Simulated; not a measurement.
The cost of calculations on CuIn31O48

The system is a supercell of composition CuIn31O48. A run at the HSE06 level (80 atoms, 1×1×1 shifted k mesh) needed 53 s, on one NVIDIA GB200 GPU and 8 threads of an Arm Neoverse V2. Every run below took under a minute.

Cell: 80 atoms, edges of 10.161 Å, angles of 90°, 13.12 Å³ per atom. Single point with forces, populations and analysis of states, run with an electronic-structure code. Settings: plane waves to 420 eV with PAW; a 1×1×1 shifted k mesh; spin-polarised; symmetry off. HSE06 took 53 s on one NVIDIA GB200 GPU and 8 threads of an Arm Neoverse V2. Result: gap 2.27 eV, largest force 0.064 eV/Å, net moment 2.00 μB.

Starting cell: 80 atoms, edges of 10.161 Å, angles of 90°, 13.12 Å³ per atom. Its atoms' positions may differ from those above. Relaxation of the atoms, computed with an electronic-structure code. Further output: populations. Settings: plane waves to 420 eV with PAW; a 1×1×1 shifted k mesh; no spin polarisation; symmetry off. PBEsol took 9.4 s on one NVIDIA H100 GPU and 4 threads of an AMD EPYC 7R13 (Zen 3). Result: gap 0.61 eV.

The HSE06 run was launched with:
    dft run in.yaml --threads 8 --pin off --max-ram 118750MiB --runs-dir r --events-out ev --progress --plain --backend cuda --devices 0, --max-vram 170GiB

Each time is the wall time of a single run on a host shared with other jobs, which makes it rough. Other jobs may have used the GPU too. The program was a development build of December 2026, and later builds may differ in speed. With spin, its times can include a search for a lower state. Gaps lie between the cell's highest filled and lowest empty level on the k mesh. The results hold for the settings shown, and need not be converged.
